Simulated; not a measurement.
# CHGeP: results and run times by method

CHGeP has 4 atoms, and is taken here with a charge of +1 and with spin multiplicity 4, which need not be its ground state. A run at the CCSDT(Q)/cc-pVTZ level (121 basis functions) needed 46 s, on one NVIDIA H100 GPU and 2 threads of an AMD EPYC 7R13 (Zen 3). Every run below took under a minute.

Neighbour distances: Ge–P 2.25 Å, C–P 1.55 Å, C–H 1.07 Å. Single points, run with an electronic-structure code.

| Method | Basis | Energy (hartree) | Correlation energy (hartree) | Wall time | Hardware | Notes |
| --- | --- | --- | --- | --- | --- | --- |
| PBE | cc-pVTZ (121 functions) | −2456.12451 | – | 4.5 s | 1 × NVIDIA H100 + 2 threads, AMD EPYC 7R13 (Zen 3) | unrestricted |
| r²SCAN | cc-pVTZ (121 functions) | −2456.58565 | – | 6.5 s | 1 × NVIDIA H100 + 2 threads, AMD EPYC 7R13 (Zen 3) | unrestricted |
| HF | cc-pVTZ (121 functions) | −2454.19405 | – | 21 s | 1 thread, AMD EPYC 7R13 (Zen 3) | unrestricted |
| B3LYP | cc-pVTZ (121 functions) | −2456.70560 | – | 8.0 s | 1 × NVIDIA H100 + 2 threads, AMD EPYC 7R13 (Zen 3) | unrestricted |
| PBE0 | cc-pVTZ (121 functions) | −2456.20113 | – | 11 s | 1 × NVIDIA H100 + 2 threads, AMD EPYC 7R13 (Zen 3) | unrestricted |
| ωB97M-V | cc-pVTZ (121 functions) | −2456.48601 | – | 13 s | 1 × NVIDIA H100 + 2 threads, AMD EPYC 7R13 (Zen 3) | unrestricted |
| PBE-QIDH | cc-pVTZ (121 functions) | −2455.71120 | – | 7.0 s | 1 × NVIDIA H100 + 2 threads, AMD EPYC 7R13 (Zen 3) | 20 frozen orbitals; unrestricted |
| MP2 | cc-pVDZ (64 functions) | −2454.33526 | −0.26154 | 15 s | 1 thread, Arm Neoverse V2 | 20 frozen orbitals; restricted open-shell; also forces |
| RPA@PBE | cc-pVTZ (121 functions) | −2454.72907 | −0.58540 | 6.0 s | 1 × NVIDIA H100 + 2 threads, AMD EPYC 7R13 (Zen 3) | 20 frozen orbitals; unrestricted |
| CCSD(T) | cc-pVTZ (121 functions) | −2454.55416 | −0.36008 | 16 s | 1 × NVIDIA H100 + 2 threads, AMD EPYC 7R13 (Zen 3) | 20 frozen orbitals; unrestricted |
| CCSDT(Q) | cc-pVTZ (121 functions) | −2454.55903 | −0.36495 | 46 s | 1 × NVIDIA H100 + 2 threads, AMD EPYC 7R13 (Zen 3) | 20 frozen orbitals; unrestricted |

No ratio to PBE/cc-pVTZ is drawn for the higher levels, because of different hardware or settings or searches for a lower state. ⟨S²⟩ of the unrestricted determinant reaches 3.97, against 3.75 for a pure spin state. CCSDT(Q)/cc-pVTZ lies 4.87 millihartree below CCSD(T)/cc-pVTZ. The T1 diagnostic reaches 0.052, so coupled cluster is less dependable here than usual.

The CCSDT(Q)/cc-pVTZ run was launched with `dft run in.yaml --threads 2 --pin off --events-out ev --progress --plain --max-ram 24576MiB --backend cuda --devices 0, --max-vram 18GiB`.

Times are wall-clock times, each measured once on a host shared with other jobs, which makes it rough. Other jobs may have used the GPU too. The times of the program are those of a development build of December 2026. Unless noted, its times include a search for a lower state from other starts. Results belong to these settings; their convergence is not shown here.
